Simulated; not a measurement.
How long does HSE06 take for Si127C128P?

The system is a supercell of composition Si127C128P. A run at the HSE06 level (256 atoms, 1×1×1 shifted k mesh) finished in 6.7 min, on one NVIDIA GB200 GPU and 8 threads of an Arm Neoverse V2. Every run below took under ten minutes.

Cell: 256 atoms, edges of 12.312, 10.663 and 20.152 Å, angles of 90°, 10.33 Å³ per atom. Single point with forces, populations and analysis of states, run with an electronic-structure code. Settings: plane waves to 420 eV with PAW; a 1×1×1 shifted k mesh; spin-polarised; symmetry off. HSE06 took 6.7 min on one NVIDIA GB200 GPU and 8 threads of an Arm Neoverse V2. Result: largest force 0.060 eV/Å.

At one k point in this cell, the results of HSE06 may be off.

Starting cell: 256 atoms, edges of 12.312, 10.663 and 20.152 Å, angles of 90°, 10.33 Å³ per atom. Its atoms' positions may differ from those above. Relaxation of the atoms, run with an electronic-structure code. Further output: populations. Settings: plane waves to 420 eV with PAW; a 1×1×1 shifted k mesh; spin-polarised; symmetry off. PBEsol took 17 s on one NVIDIA GB200 GPU and 8 threads of an Arm Neoverse V2. Result: no gap.

The HSE06 run was launched with:
    dft run in.yaml --threads 8 --pin off --max-ram 118750MiB --runs-dir r --events-out ev --progress --plain --backend cuda --devices 0, --max-vram 170GiB

Times are wall-clock times, each measured once on a host shared with other jobs, which makes it rough. Other jobs may have used the GPU too. The times of the program are those of a development build of December 2026. With spin, its times can include a search for a lower state. The 1×1×1 mesh is coarse, and a denser one would cost more. Some runs may not have reached the lowest state. The results hold for the settings shown, and need not be converged.
